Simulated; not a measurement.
# MgRh2Si at 2 levels of theory: results, times and hardware

The system is a crystal of composition MgRh2Si. A relaxation of cell and atoms at the r²SCAN level (4 atoms, 14×14×14 k mesh) finished in 70 s, on 1 thread of an Arm Neoverse V2.

Starting cell: 4 atoms, space group Fm-3m, edges of 4.248 Å, angles of 60°, 13.55 Å³ per atom. Relaxations of cell and atoms, computed with an electronic-structure code. Settings: a 14×14×14 k mesh; no spin polarisation.
- PBE (plane waves to 420 eV with PAW): 24 s on 1 thread of an Arm Neoverse V1; relaxed volume 13.52 Å³/atom, no gap
- r²SCAN (plane waves to 500 eV with PAW): 70 s on 1 thread of an Arm Neoverse V2; relaxed volume 13.18 Å³/atom, no gap

No ratio is drawn from the two times, since the runs differ in hardware and settings.

The r²SCAN run was launched with `dft run input.yaml --threads 1 --pin off --max-ram 2560MiB --backend cpu --events-out ev --progress --plain --runs-dir out`.

Each time is the wall time of a single run on a shared host, where other jobs can slow it. The times of the program are those of a development build of December 2026. The results hold for the settings shown, and need not be converged.
